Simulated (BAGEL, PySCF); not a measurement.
C3HClF: results and run times by method

C3HClF (SMILES Fc1c[c+]1Cl) has 6 atoms, and is taken here with a charge of +1 and with spin multiplicity 1. A run at the CCSD(T)/cc-pVDZ level (79 basis functions) finished in 24 s in PySCF, on 1 thread of an Arm Neoverse V1. Every run below took under a minute.

Neighbour distances: C–Cl 1.61 Å, C–F 1.26 Å, C–C 1.37 to 1.41 Å, C–H 1.08 Å. Single points, run with BAGEL 1.2.2. Settings: def2-SVP (79 functions); density fitting with qzvpp-jkfit. Each one ran with 1 thread of an Arm Neoverse V2.

Method  Energy (hartree)  HOMO–LUMO gap (eV)  Wall time
HF      −672.41779        14.85               1.2 s
B3LYP   −674.25434        6.89                5.7 s
PBE0    −673.86433        7.38                5.7 s

No ratio to HF is drawn for B3LYP or PBE0, because of a very short run.

The geometry is the same as above. Single points, run with PySCF 2.14.0. Hardware for each run: 1 thread of an Arm Neoverse V1.

Method   Basis                   Energy (hartree)  Correlation energy (hartree)  HOMO–LUMO gap (eV)  Wall time  Notes
r²SCAN   pc-0 (51 functions)     −673.49551        –                             5.37                6.3 s
CCSD(T)  cc-pVDZ (79 functions)  −673.47826        −0.72538                      –                   24 s       9 frozen orbitals

No ratio is drawn from the two times, since the runs differ in settings.

The CCSD(T)/cc-pVDZ run was launched with:
    OMP_NUM_THREADS=1 python input.py

Each time is the wall time of a single run on a shared host, where other jobs can slow it. The results hold for the settings shown, and need not be converged.
